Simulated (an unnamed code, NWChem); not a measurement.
# How long does RPA@PBE take for C2H6GeSe?

C2H6GeSe (SMILES C=C[Se][GeH3]) has 10 atoms, and is taken here as neutral and with spin multiplicity 1. A run at the RPA@PBE/aug-cc-pVTZ level (348 basis functions) needed 71 s in the unnamed code, on 4 threads of an Arm Neoverse V2.

Neighbour distances include: Ge–Se 2.35 Å, C–Se 1.90 Å, C–C 1.32 Å, Ge–H 1.53 to 1.54 Å. Single point, computed with the unnamed code. Settings: aug-cc-pVTZ (348 functions). RPA@PBE (20 frozen orbitals) took 71 s on 4 threads of an Arm Neoverse V2. Result: energy −4555.76808 hartree, correlation energy −1.29416 hartree.

The geometry is the same as above. Single point with forces, computed with NWChem 7.3.0. Settings: 6-31G**, CAM-B3LYP. Result: energy −4557.96841 hartree.

The RPA@PBE/aug-cc-pVTZ run was launched with `dft run input.yaml --threads 4 --pin off --max-ram 10800MiB --backend cpu --events-out ev --progress --plain --runs-dir out`.

Times are wall-clock times, each measured once on a host shared with other jobs, which makes it rough. The times of the unnamed code are those of a development build of December 2026. Unless noted, its times include a search for a lower state from other starts. The results hold for the settings shown, and need not be converged.
